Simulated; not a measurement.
# The cost of calculations on C2H4OSTe

C2H4OSTe (SMILES OC([TeH])=CS) has 9 atoms, and is taken here as neutral and with spin multiplicity 1. A run at the CCSD(T)/def2-TZVPP level (241 basis functions) finished in 4.2 min, on 4 threads of an Arm Neoverse V1. Every run below took under five minutes.

Neighbour distances include: C–Te 2.10 Å, C–S 1.74 Å, C–O 1.36 Å, C–C 1.33 Å. Single points, run with an electronic-structure code. Settings: core potential. Each run used 4 threads of an Arm Neoverse V1.

| Method | Basis | Energy (hartree) | Correlation energy (hartree) | HOMO–LUMO gap (eV) | Dipole (D) | Wall time | Notes |
| --- | --- | --- | --- | --- | --- | --- | --- |
| PBE-D4 | def2-TZVPP (241 functions) | −819.75564 | – | 3.25 | 1.67 | 2.8 s | also forces |
| r²SCAN-D4 | def2-TZVPP (241 functions) | −820.09737 | – | 3.62 | 1.73 | 6.0 s | also forces |
| B3LYP-D4 | def2-TZVPP (241 functions) | −820.22247 | – | 4.69 | 1.76 | 6.0 s | also forces |
| PBE0-D4 | def2-TZVPP (241 functions) | −819.80564 | – | 5.13 | – | 3.6 s |  |
| ωB97X-V | def2-TZVPP (241 functions) | −819.97205 | – | 9.32 | – | 9.0 s |  |
| B2PLYP | def2-TZVPP (241 functions) | −819.67628 | – | – | – | 7.0 s | 12 frozen orbitals |
| MP2 | def2-QZVPP (443 functions) | −818.93113 | −1.42246 | – | – | 26 s | 12 frozen orbitals |
| CCSD(T) | def2-TZVPP (241 functions) | −818.74739 | −1.25903 | – | – | 4.2 min | 12 frozen orbitals |

On like hardware and at like settings, r²SCAN-D4/def2-TZVPP took about 2.1 times as long as PBE-D4/def2-TZVPP, and B3LYP-D4/def2-TZVPP about 2.1 times. No ratio to PBE-D4/def2-TZVPP is drawn for the other higher levels, since the runs differ in settings.

The CCSD(T)/def2-TZVPP run was launched with `dft run in.yaml --threads 4 --pin off --events-out ev --progress --plain --max-ram 10444MiB`.

Each time is the wall time of a single run on a shared host, where other jobs can slow it. The program was a development build of December 2026, and later builds may differ in speed. Unless noted, its times include a search for a lower state from other starts. Results belong to these settings; their convergence is not shown here.
